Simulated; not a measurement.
# AlBSiH6SO at 2 levels of theory: results, times and hardware

AlBSiH6SO has 11 atoms, and is taken here with a charge of −1 and with spin multiplicity 2. A run at the B3LYP/pcseg-2 level (246 basis functions) needed 13 s, on 4 threads of an Arm Neoverse V1. Every run below took under a minute.

Neighbour distances include: Si–S 2.29 Å, Si–O 1.62 Å, B–S 2.07 Å, Al–O 1.69 Å. Single points, run with an electronic-structure code. Each one ran with 4 threads of an Arm Neoverse V1.

| Method | Basis | Energy (hartree) | Wall time | Notes |
| --- | --- | --- | --- | --- |
| LDA | def2-SVPD (166 functions) | −1029.07473 | 5.5 s | restricted open-shell; density fitting |
| B3LYP | pcseg-2 (246 functions) | −1034.05051 | 13 s | unrestricted |

No ratio is drawn from the two times, since the runs differ in settings.

The B3LYP/pcseg-2 run was launched with `dft run in.yaml --threads 4 --pin off --events-out ev --progress --plain --max-ram 10444MiB`.

Times are wall-clock times, each measured once on a host shared with other jobs, which makes it rough. The program was a development build of December 2026, and later builds may differ in speed. Unless noted, its times include a search for a lower state from other starts. Results belong to these settings; their convergence is not shown here.
